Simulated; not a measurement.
What HF and r²SCAN cost for CH8BN2

CH8BN2 (SMILES [BH3-][NH2+][N]C) has 12 atoms, and is taken here as neutral and with spin multiplicity 2. A run at the r²SCAN-D4/def2-SVP level (96 basis functions) took 2.9 s, on 2 threads of an Arm Neoverse V1.

Neighbour distances include: N–N 1.36 Å, C–N 1.41 Å, B–N 1.73 Å, N–H 1.02 to 1.03 Å. Single points, run with an electronic-structure code. Settings: unrestricted. Hardware for each run: 2 threads of an Arm Neoverse V1.

Method     Basis                    Energy (hartree)  Wall time  Notes
r²SCAN-D4  def2-SVP (96 functions)  −176.93654        2.9 s      no search from other starts
HF         STO-3G (28 functions)    −173.85287        0.14 s

No cost ratio is given, since the runs differ in settings.

The r²SCAN-D4/def2-SVP run was launched with:
    dft run input.yaml --threads 2 --pin off --max-ram 4350MiB --events-out events.jsonl --progress --plain --runs-dir runs

Times are wall-clock times, each measured once on a host shared with other jobs, which makes it rough. The program was a development build of December 2026, and later builds may differ in speed. Unless noted, its times include a search for a lower state from other starts. The results hold for the settings shown, and need not be converged.
